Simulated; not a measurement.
# GaGeSiHO: results and run times by method

GaGeSiHO (SMILES [Ga][O+]1[SiH]=[Ge]1) has 5 atoms, and is taken here with a charge of +1 and with spin multiplicity 2. A run at the CCSD(T)/def2-SVP level (101 basis functions) took 42 s, on 2 threads of an Arm Neoverse V2. Every run below took under a minute.

Neighbour distances include: Ge–Si 2.37 Å, Ge–O 1.96 Å, Ga–O 2.02 Å, Si–O 1.80 Å. Single points, run with an electronic-structure code. Settings: unrestricted. Each run used 2 threads of an Arm Neoverse V2.

| Method | Basis | Energy (hartree) | Correlation energy (hartree) | Wall time | Notes |
| --- | --- | --- | --- | --- | --- |
| MP2 | def2-TZVPP (183 functions) | −4363.56077 | −0.72910 | 30 s | 24 frozen orbitals |
| CCSD(T) | def2-SVP (101 functions) | −4362.79630 | −0.67512 | 42 s | 24 frozen orbitals |

No ratio is drawn from the two times, since the runs differ in settings.

Another geometry was used too. Neighbour distances include: Ge–Si 2.30 Å, Ge–O 2.25 Å, Ga–O 1.99 Å, Si–O 1.67 Å. Single point, run with an electronic-structure code. Settings: def2-SVP (101 functions); unrestricted; no search from other starts. r²SCAN-D4 took 4.8 s on 2 threads of an Arm Neoverse V2. Result: energy −4366.20292 hartree.

The CCSD(T)/def2-SVP run was launched with `dft run input.yaml --threads 2 --pin off --max-ram 4350MiB --events-out events.jsonl --progress --plain --runs-dir runs`.

Each time is the wall time of a single run on a shared host, where other jobs can slow it. The program was a development build of December 2026, and later builds may differ in speed. Unless noted, its times include a search for a lower state from other starts. Results belong to these settings; their convergence is not shown here.
